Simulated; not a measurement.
# C2H6ClFSi: results and run times by method

C2H6ClFSi (SMILES C[Si](C)(F)Cl) has 11 atoms, and is taken here as neutral and with spin multiplicity 3, which need not be its ground state. A run at the PBE0/def2-TZVPD level (257 basis functions) needed 36 s, on 2 threads of an Intel Xeon 6975P-C (Granite Rapids). Every run below took under a minute.

Neighbour distances: Si–Cl 2.07 Å, Si–F 1.63 Å, Si–C 1.85 Å, C–H 1.10 Å. Single point, run with an electronic-structure code. Settings: def2-TZVPD (257 functions); unrestricted. PBE0 took 36 s on 2 threads of an Intel Xeon 6975P-C (Granite Rapids). Result: energy −928.86638 hartree.

Another geometry was used too. Neighbour distances: Si–Cl 2.02 Å, Si–F 1.62 Å, Si–C 1.89 Å, C–H 1.09 Å. Single point, run with an electronic-structure code. Settings: def2-SVP (108 functions); unrestricted; no search from other starts. r²SCAN-D4 took 2.1 s on 2 threads of an Intel Xeon 6975P-C (Granite Rapids). Result: energy −928.69281 hartree.

The PBE0/def2-TZVPD run was launched with `dft run input.yaml --threads 2 --pin off --max-ram 5220MiB --events-out events.jsonl --progress --plain --runs-dir runs`.

Each time is the wall time of a single run on a host shared with other jobs, which makes it rough. The times of the program are those of a development build of December 2026. Unless noted, its times include a search for a lower state from other starts. The results hold for the settings shown, and need not be converged.
